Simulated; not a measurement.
# C2H11NOSi2 at 2 levels of theory: results, times and hardware

C2H11NOSi2 (SMILES NCC[SiH2]O[SiH3]) has 17 atoms, and is taken here as neutral and with spin multiplicity 1. A run at the r²SCAN-D4/def2-SVP level (147 basis functions) needed 2.4 s, on 4 threads of an Arm Neoverse V1. Every run below took under ten seconds.

Neighbour distances include: Si–O 1.62 Å, Si–C 1.90 Å, C–N 1.45 Å, C–C 1.53 Å. Single points, run with an electronic-structure code. Each one ran with 4 threads of an Arm Neoverse V1.

| Method | Basis | Energy (hartree) | Wall time | Notes |
| --- | --- | --- | --- | --- |
| r²SCAN-D4 | def2-SVP (147 functions) | −791.33808 | 2.4 s | no search from other starts |
| HF | STO-3G (49 functions) | −780.04216 | 0.18 s |  |

No cost ratio is given, since the runs differ in settings.

The r²SCAN-D4/def2-SVP run was launched with `dft run input.yaml --threads 4 --pin off --max-ram 7830MiB --events-out events.jsonl --progress --plain --runs-dir runs`.

Times are wall-clock times, each measured once on a host shared with other jobs, which makes it rough. The program was a development build of December 2026, and later builds may differ in speed. Unless noted, its times include a search for a lower state from other starts. The results hold for the settings shown, and need not be converged.
